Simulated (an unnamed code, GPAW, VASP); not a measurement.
# BAs at 16 levels of theory: results, times and hardware

The system is a crystal of composition BAs. A run at the G₀W₀+BSE@PBE level (2 atoms, 8×8×8 k mesh) finished in 19 min in VASP, with 4 MPI ranks on an Intel Xeon Platinum 8559C (Emerald Rapids).

Cell: 2 atoms, space group F-43m, edges of 3.378 Å, angles of 60°, 13.63 Å³ per atom. Single points, run with VASP 6.6.1. Settings: no spin polarisation.

| Method | Basis | k mesh | Gap (eV) | Lowest direct exciton (eV) | Pressure (GPa) | Correlation energy (eV/atom) | Wall time | Hardware | Notes |
| --- | --- | --- | --- | --- | --- | --- | --- | --- | --- |
| LDA | PAW (As, B), 520 eV | 6×6×6 | 1.22 | – | −3.1 | – | 2.6 s | 1 MPI rank, Intel Xeon 6975P-C (Granite Rapids) |  |
| PBEsol | PAW (As, B), 520 eV | 6×6×6 | 1.18 | – | 0.1 | – | 3.7 s | 1 MPI rank, Intel Xeon 6975P-C (Granite Rapids) |  |
| r²SCAN | PAW (As, B), 520 eV | 6×6×6 | 1.46 | – | 0.9 | – | 15 s | 1 MPI rank, Intel Xeon 6975P-C (Granite Rapids) |  |
| HF | PAW (As, B), 520 eV | 5×5×5 | 7.57 | – | 2.2 | – | 8.5 min | 1 MPI rank, Intel Xeon Platinum 8259CL (Cascade Lake) |  |
| B3LYP | PAW (As, B), 420 eV | 4×4×4 | 2.84 | – | 4.8 | – | 72 s | 1 MPI rank, Intel Xeon Platinum 8259CL (Cascade Lake) | also fields on a grid |
| HSE06 | PAW (As, B), 520 eV | 6×6×6 | 1.96 | – | −0.6 | – | 1.7 min | 1 MPI rank, Intel Xeon 6975P-C (Granite Rapids) | PRECFOCK = Fast |
| HSE06 | PAW (As, B), 520 eV | 8×8×8 | 1.85 | – | −0.6 | – | 59 min | 1 MPI rank, Intel Xeon Platinum 8259CL (Cascade Lake) |  |
| PBE0 | PAW (As, B), 520 eV | 6×6×6 | 2.62 | – | −0.7 | – | 11 min | 4 MPI ranks, AMD EPYC 7R43 (Zen 3) | PRECFOCK = Fast; also bands on a path |
| RPA@PBE | PAW (As_GW, B_GW), 400 eV | 3×3×3 | – | – | – | −6.348 | 23 s | 4 MPI ranks, Intel Xeon 6975P-C (Granite Rapids) | response to 267 eV, extrapolated |
| G₀W₀@PBE | PAW (As_GW, B_GW), 350 eV | 6×6×6 | 1.95 | – | – | – | 2.0 min | 4 MPI ranks, Intel Xeon 6975P-C (Granite Rapids) | 260 bands; screening to 300 eV |
| evGW₀@HSE06 | PAW (As_GW, B_GW), 400 eV | 4×4×4 | 2.24 | – | – | – | 91 s | 4 MPI ranks, AMD EPYC 9R45 (Zen 5) | 176 bands; screening to 200 eV; 4 iterations; PRECFOCK = Fast |
| evGW₀@r²SCAN | PAW (As_GW, B_GW), 400 eV | 4×4×4 | 2.10 | – | – | – | 69 s | 4 MPI ranks, AMD EPYC 9R45 (Zen 5) | 176 bands; screening to 200 eV; 4 iterations; PRECFOCK = Fast |
| G₀W₀+BSE@PBE | PAW (As_GW, B_GW), 320 eV | 8×8×8 | 1.77 | 3.91 | – | – | 19 min | 4 MPI ranks, Intel Xeon Platinum 8559C (Emerald Rapids) | 104 bands; screening to 160 eV; BSE over 4 filled and 8 empty bands; PRECFOCK = Fast in GW |

No ratio to LDA is drawn for the higher levels, because of different hardware or settings or a very short run. The gap is 0.74 eV wider with HSE06 (6×6×6 mesh) than with LDA. The 1.95 eV of G₀W₀@PBE is a quasiparticle gap; its starting point has 1.27 eV. The exciton of G₀W₀+BSE@PBE is to be compared with that run's direct quasiparticle gap of 4.09 eV. The times of r²SCAN, HF, B3LYP, HSE06 (6×6×6 mesh), HSE06 (8×8×8 mesh) and PBE0 include a first step with PBE, which took 3.3 s, 9.2 s, 3.7 s, 3.3 s, 10 s and 4.7 s. Of the 19 min for G₀W₀+BSE@PBE, the GW step itself took 2.9 min and the BSE step took 16 min.

The starting cell is the same as above. Relaxations of cell and atoms, run with the unnamed code. Settings: no spin polarisation.

| Method | Basis | k mesh | Relaxed volume (Å³/atom) | Gap (eV) | Hardware | Notes |
| --- | --- | --- | --- | --- | --- | --- |
| PBE-D3(BJ) | all-electron LAPW | 10×10×10 | 13.51 | 1.18 | 1 thread, Arm Neoverse V1 |  |
| r²SCAN | PAW, 500 eV | 10×10×10 | 13.68 | 1.37 | 4 threads, Arm Neoverse N1 |  |
| HF | PAW, 420 eV | 5×5×5 | 14.07 | 7.36 | 2 threads, Arm Neoverse V1 |  |
| HSE06 | PAW, 420 eV | 5×5×5 | 13.60 | 1.84 | 2 threads, Intel Xeon at 2.7 GHz | also fields on a grid |

No ratio to PBE-D3(BJ) is drawn for r²SCAN or HSE06, since the runs differ in hardware and settings.

Another cell: 2 atoms, space group F-43m, edges of 3.383 Å, angles of 60°, 13.68 Å³ per atom. Single points, run with the unnamed code.

| Method | Basis | k mesh | Gap (eV) | Pressure (GPa) | Hardware | Notes |
| --- | --- | --- | --- | --- | --- | --- |
| PBE | PAW, 420 eV | 6×6×6 | 1.28 | 2.2 | 4 threads, Arm Neoverse V1 | no spin polarisation; also forces, stress and fields on a grid |
| r²SCAN+SOC | fully relativistic PAW, 500 eV | 10×10×10 | 1.31 | 0.0 | 1 × NVIDIA H100 + 2 threads, AMD EPYC 7R13 (Zen 3) | noncollinear spin; also forces, stress and bands on a path |
| HSE06 | PAW, 420 eV | 6×6×6 | 1.94 | −1.1 | 1 × NVIDIA H100 + 2 threads, AMD EPYC 7R13 (Zen 3) | no spin polarisation; also forces, stress and bands on a path |
| G₀W₀@PBE | PAW, 420 eV | 6×6×6 | 1.97 | – | 1 × NVIDIA H100 + 2 threads, AMD EPYC 7R13 (Zen 3) | 291 empty bands; screening to 260 eV; contour deformation; no spin polarisation |

No ratio to PBE is drawn for r²SCAN+SOC, HSE06 or G₀W₀@PBE, since the runs differ in hardware and settings. The gap is 0.66 eV wider with HSE06 than with PBE. The 1.97 eV of G₀W₀@PBE is a quasiparticle gap; its starting point has 1.28 eV.

Cell: 2 atoms, space group F-43m, edges of 3.378 Å, angles of 60°, 13.63 Å³ per atom. Single points, run with GPAW 26.7.0. Settings: no spin polarisation.

| Method | Basis | k mesh | Gap (eV) | Pressure (GPa) | Hardware | Notes |
| --- | --- | --- | --- | --- | --- | --- |
| PBE | PAW, 800 eV | 10×10×10 | 1.18 | 3.3 | 1 thread, Arm Neoverse V2 | also stress |
| B3LYP | PAW, 600 eV | 5×5×5 | 2.51 | – | 1 thread, Intel Xeon 6975P-C (Granite Rapids) |  |
| G₀W₀@LDA | PAW, 550 eV | 9×9×9 | 1.67 | – | 1 thread, Arm Neoverse V2 | screening to 80 eV; plasmon pole |

No ratio to PBE is drawn for B3LYP or G₀W₀@LDA, since the runs differ in hardware or settings. The 1.67 eV of G₀W₀@LDA is a quasiparticle gap; its starting point has 1.18 eV.

Each step of the G₀W₀+BSE@PBE run was launched with `mpirun -np 4 vasp_std > vasp.out`.

Each time is the wall time of a single run on a host shared with other jobs, which makes it rough. Gaps are read on the k mesh, which can miss the band edges. The 3×3×3 mesh is coarse, and a denser one would cost more. The results hold for the settings shown, and need not be converged.
